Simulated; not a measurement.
WSi31: results and run times by method

The system is a supercell of composition WSi31 with a charge of −2 per cell. A run at the HSE06 level (32 atoms, 1×1×1 shifted k mesh) took 27 s, on 8 threads of an Arm Neoverse V1, building on an earlier run. Every run below took under a minute.

Cell: 32 atoms, edges of 9.474 Å, angles of 109.5°, 20.46 Å³ per atom. Single points with forces, computed with an electronic-structure code. Settings: a 1×1×1 shifted k mesh; no spin polarisation. Hardware for each run: 8 threads of an Arm Neoverse V1.

Method  Basis                         Gap (eV)  Largest force (eV/Å)  Wall time  Notes
PBE     PAW (an earlier set), 550 eV  1.08      0.018                 5.2 s
r²SCAN  PAW (an earlier set), 500 eV  1.23      0.038                 5.7 s
HSE06   PAW (an earlier set), 420 eV  –         0.023                 27 s       started from an earlier run; also populations and analysis of states

No ratio to PBE is drawn for r²SCAN or HSE06, since the runs differ in settings. At one k point in this cell, the results of HSE06 may be off.

The HSE06 run was launched with:
    dft run input.yaml --threads 8 --pin off --max-ram 19783MiB --backend cpu --events-out ev --progress --plain --runs-dir out

Times are wall-clock times, each measured once on a host shared with other jobs, which makes it rough. The program was a development build of December 2026, and later builds may differ in speed. Gaps lie between the cell's highest filled and lowest empty level on the k mesh. The 1×1×1 mesh is coarse, and a denser one would cost more. Results belong to these settings; their convergence is not shown here.
